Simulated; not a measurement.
C4H4F4 at 11 levels of theory: results, times and hardware

C4H4F4 (SMILES FC1CC(F)C1(F)F) has 12 atoms, and is taken here as neutral and with spin multiplicity 1. A run at the CCSD(T)/def2-TZVPP level (304 basis functions) finished in 9.3 min, on 8 threads of an Arm Neoverse V1. Every run below took under ten minutes.

Neighbour distances: C–F 1.34 to 1.37 Å, C–C 1.53 to 1.54 Å, C–H 1.09 Å. Single points, computed with an electronic-structure code. Settings: def2-TZVPP (304 functions).

Method     Energy (hartree)  Correlation energy (hartree)  HOMO–LUMO gap (eV)  Dipole (D)  Wall time  Hardware                                         Notes
LDA        −550.46767        –                             6.69                –           1.2 s      8 threads, Arm Neoverse V1
BLYP-D4    −554.32315        –                             6.88                –           1.8 s      8 threads, Arm Neoverse V1
B97M-V     −554.26750        –                             7.64                –           8.5 s      8 threads, Arm Neoverse V1
r²SCAN-D4  −554.15628        –                             7.54                2.18        4.4 s      8 threads, Arm Neoverse V1                       also forces
BHLYP-D4   −554.17318        –                             12.20               –           3.0 s      8 threads, Arm Neoverse V1
HSE06-D4   −553.82965        –                             8.74                –           3.1 s      8 threads, Arm Neoverse V1
PBE0-D4    −553.85466        –                             9.53                –           2.8 s      8 threads, Arm Neoverse V1
B2PLYP     −554.05535        –                             –                   –           5.5 s      8 threads, Arm Neoverse V1                       8 frozen orbitals
MP2        −553.38760        −1.63454                      –                   –           5.5 s      4 threads, Intel Xeon Platinum 8375C (Ice Lake)  8 frozen orbitals
RPA@PBE    −554.16350        −2.50528                      –                   –           6.0 s      8 threads, Arm Neoverse V1                       8 frozen orbitals
CCSD(T)    −553.47266        −1.71961                      –                   –           9.3 min    8 threads, Arm Neoverse V1                       8 frozen orbitals

At the same numerical settings on the same kind of machine, B2PLYP took about 4.6 times as long as LDA, RPA@PBE about 5.0 times and CCSD(T) about 470 times. No ratio to LDA is drawn for r²SCAN-D4 or MP2, since the runs differ in hardware or settings. MP2 gives 95 % of the correlation energy of CCSD(T).

The CCSD(T) run was launched with:
    dft run in.yaml --threads 8 --pin off --events-out ev --progress --plain --max-ram 18278MiB

Times are wall-clock times, each measured once on a shared host, where other jobs can slow it. The times of the program are those of a development build of December 2026. Unless noted, its times include a search for a lower state from other starts. The results hold for the settings shown, and need not be converged.
